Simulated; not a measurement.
# How long does PBE0 take for C4H7BSi?

C4H7BSi (SMILES [SiH3]C1=CC=CB1) has 13 atoms, and is taken here as neutral and with spin multiplicity 3, which need not be its ground state. A run at the PBE0/def2-SVPD level (180 basis functions) took 11 s, on 2 threads of an Intel Xeon Platinum 8259CL (Cascade Lake). Every run below took under a minute.

Neighbour distances include: Si–C 1.86 Å, C–C 1.35 to 1.51 Å, B–C 1.58 to 1.59 Å, Si–H 1.50 Å. Single point, run with an electronic-structure code. Settings: def2-SVPD (180 functions); unrestricted. PBE0 took 11 s on 2 threads of an Intel Xeon Platinum 8259CL (Cascade Lake). Result: energy −470.29081 hartree.

Another geometry was used too. Neighbour distances include: Si–C 1.87 Å, C–C 1.34 to 1.48 Å, B–C 1.57 to 1.59 Å, Si–H 1.47 Å. Single point, computed with an electronic-structure code. Settings: def2-SVP (123 functions); unrestricted; no search from other starts. r²SCAN-D4 took 4.5 s on 2 threads of an Intel Xeon Platinum 8259CL (Cascade Lake). Result: energy −470.49592 hartree.

The PBE0/def2-SVPD run was launched with `dft run input.yaml --threads 2 --pin off --max-ram 5220MiB --events-out events.jsonl --progress --plain --runs-dir runs`.

Times are wall-clock times, each measured once on a shared host, where other jobs can slow it. The times of the program are those of a development build of December 2026. Unless noted, its times include a search for a lower state from other starts. The results hold for the settings shown, and need not be converged.
